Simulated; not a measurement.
# CH2SSi2: results and run times by method

CH2SSi2 (SMILES C1=[Si]2S[SiH]12) has 6 atoms, and is taken here as neutral and with spin multiplicity 1. A run at the CCSD(T)/def2-TZVP level (154 basis functions) needed 17 s, on 2 threads of an Arm Neoverse V1.

Neighbour distances include: Si–S 2.07 to 2.33 Å, Si–Si 2.56 Å, Si–C 1.73 to 1.83 Å, Si–H 1.49 Å. Single points, computed with an electronic-structure code. Each one ran with 2 threads of an Arm Neoverse V1.

| Method | Basis | Energy (hartree) | Correlation energy (hartree) | HOMO–LUMO gap (eV) | Dipole (D) | Wall time | Notes |
| --- | --- | --- | --- | --- | --- | --- | --- |
| PBE0 | def2-TZVPD (187 functions) | −1016.08171 | – | 4.24 | 2.10 | 6.3 s | also forces |
| CCSD(T) | def2-TZVP (154 functions) | −1015.04315 | −0.60068 | – | – | 17 s | 16 frozen orbitals |

No ratio is drawn from the two times, since the runs differ in settings.

The CCSD(T)/def2-TZVP run was launched with `dft run input.yaml --threads 2 --pin off --max-ram 4350MiB --events-out events.jsonl --progress --plain --runs-dir runs`.

Times are wall-clock times, each measured once on a shared host, where other jobs can slow it. The times of the program are those of a development build of December 2026. Unless noted, its times include a search for a lower state from other starts. The results hold for the settings shown, and need not be converged.
